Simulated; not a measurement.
Al32HO48F at 4 levels of theory: results, times and hardware

The system is a slab of composition Al32HO48F. A run at the HSE06-D3(BJ) level (82 atoms, 1×1×1 k mesh) took 13 s, on one NVIDIA H100 GPU and 4 threads of an AMD EPYC 7R13 (Zen 3). Every run below took under a minute.

Cell: 82 atoms, edges of 9.518, 9.518 and 23.672 Å, angles of 90°, 90° and 120°. Single points, run with an electronic-structure code. Settings: a 1×1×1 k mesh; no spin polarisation. Each run used one NVIDIA H100 GPU and 4 threads of an AMD EPYC 7R13 (Zen 3).

Method         Basis        Gap (eV)  Largest force (eV/Å)  Wall time  Notes
PBE            PAW, 420 eV  0.52      6.439                 4.3 s      also forces
revPBE-D3(BJ)  PAW, 420 eV  0.52      6.511                 3.0 s      also forces
r²SCAN         PAW, 500 eV  0.84      7.241                 5.9 s      also forces
HSE06-D3(BJ)   PAW, 420 eV  1.67      –                     13 s

No ratio to PBE is drawn for r²SCAN or HSE06-D3(BJ), since the runs differ in settings. The gap is 1.15 eV wider with HSE06-D3(BJ) than with PBE. The forces show that the atoms are well away from equilibrium.

Each time is the wall time of a single run on a shared host, where other jobs can slow it. Other jobs may have used the GPU too. The program was a development build of December 2026, and later builds may differ in speed. Gaps lie between the cell's highest filled and lowest empty level on the k mesh. The 1×1×1 mesh is coarse, and a denser one would cost more. The results hold for the settings shown, and need not be converged.
